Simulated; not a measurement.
# What HF and r²SCAN cost for CH4AlSi

CH4AlSi (SMILES [AlH2][CH]=[SiH+]) has 7 atoms, and is taken here with a charge of +1 and with spin multiplicity 1. A run at the r²SCAN-D4/def2-SVP level (70 basis functions) finished in 0.72 s, on 2 threads of an Intel Xeon Platinum 8488C (Sapphire Rapids).

Neighbour distances include: Si–C 1.74 Å, Al–C 2.06 Å, Si–H 1.45 Å, Al–H 1.53 to 1.54 Å. Single points, computed with an electronic-structure code. Each run used 2 threads of an Intel Xeon Platinum 8488C (Sapphire Rapids).

| Method | Basis | Energy (hartree) | HOMO–LUMO gap (eV) | Wall time | Notes |
| --- | --- | --- | --- | --- | --- |
| r²SCAN-D4 | def2-SVP (70 functions) | −571.74072 | 2.28 | 0.72 s | no search from other starts |
| HF | STO-3G (27 functions) | −564.02004 | – | 0.10 s |  |

No ratio is drawn from the two times, since the runs differ in settings.

The r²SCAN-D4/def2-SVP run was launched with `dft run input.yaml --threads 2 --pin off --max-ram 4350MiB --events-out events.jsonl --progress --plain --runs-dir runs`.

Each time is the wall time of a single run on a shared host, where other jobs can slow it. The program was a development build of December 2026, and later builds may differ in speed. Unless noted, its times include a search for a lower state from other starts. Results belong to these settings; their convergence is not shown here.
